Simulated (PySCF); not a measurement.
# Timings for C2H5AlBN: PBE, B3LYP and more

C2H5AlBN has 10 atoms, and is taken here as neutral and with spin multiplicity 1. An NMR calculation at the B3LYP/pcSseg-2 level (257 basis functions) finished in 35 s in PySCF, on 1 thread of an Arm Neoverse N1. Every run below took under a minute.

Neighbour distances include: Al–N 1.87 Å, Al–C 2.38 Å, C–C 1.22 Å, B–N 1.39 Å. NMR calculations, computed with PySCF 2.14.0 (with in-house routines). Settings: pcSseg-2 (257 functions); density fitting.
- KT3: 53 s on 1 thread of an Arm Neoverse N1; mean C shielding 88.2 ppm, mean H shielding 26.91 ppm, HOMO–LUMO gap 4.42 eV
- PBE: 53 s on 1 thread of an Arm Neoverse N1; mean C shielding 76.6 ppm, mean H shielding 26.53 ppm, HOMO–LUMO gap 4.30 eV
- B3LYP: 35 s on 1 thread of an Arm Neoverse N1; mean C shielding 76.5 ppm, mean H shielding 26.94 ppm, HOMO–LUMO gap 6.06 eV
- PBE0: 15 s on 1 thread of an AMD EPYC 9R45 (Zen 5); mean C shielding 79.6 ppm, mean H shielding 26.72 ppm, HOMO–LUMO gap 6.44 eV

At the same numerical settings on the same kind of machine, B3LYP took about 0.67 times as long as PBE. A ratio under one can come from fewer iterations or a quieter host. No ratio to PBE is drawn for PBE0, since the runs differ in hardware.

Each time is the wall time of a single run on a host shared with other jobs, which makes it rough. The results hold for the settings shown, and need not be converged.
